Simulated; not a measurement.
# Cd2N2H6: results and run times by method

Cd2N2H6 has 10 atoms, and is taken here as neutral and with spin multiplicity 3, which need not be its ground state. A run at the PBE0-D4/def2-TZVP level (178 basis functions) needed 18 s, on 4 threads of an Arm Neoverse V2. Every run below took under a minute.

Neighbour distances: Cd–Cd 3.39 Å, Cd–N 2.26 Å, Cd–H 1.69 Å, N–H 1.03 Å. Single points, computed with an electronic-structure code. Settings: def2-TZVP (178 functions); unrestricted; no search from other starts; core potential. Each run used 4 threads of an Arm Neoverse V2.
- PBE-D4 (started from an earlier run): 4.5 s; energy −448.41196 hartree
- r²SCAN-D4 (started from an earlier run): 21 s; energy −448.58478 hartree
- PBE0-D4: 18 s; energy −448.37553 hartree

No ratio to PBE-D4 is drawn for r²SCAN-D4 or PBE0-D4, because of different settings or a start from an earlier run.

The PBE0-D4 run was launched with `dft run in.yaml --threads 4 --pin off --events-out ev --progress --plain --max-ram 3916MiB`.

Each time is the wall time of a single run on a host shared with other jobs, which makes it rough. The times of the program are those of a development build of December 2026. Results belong to these settings; their convergence is not shown here.
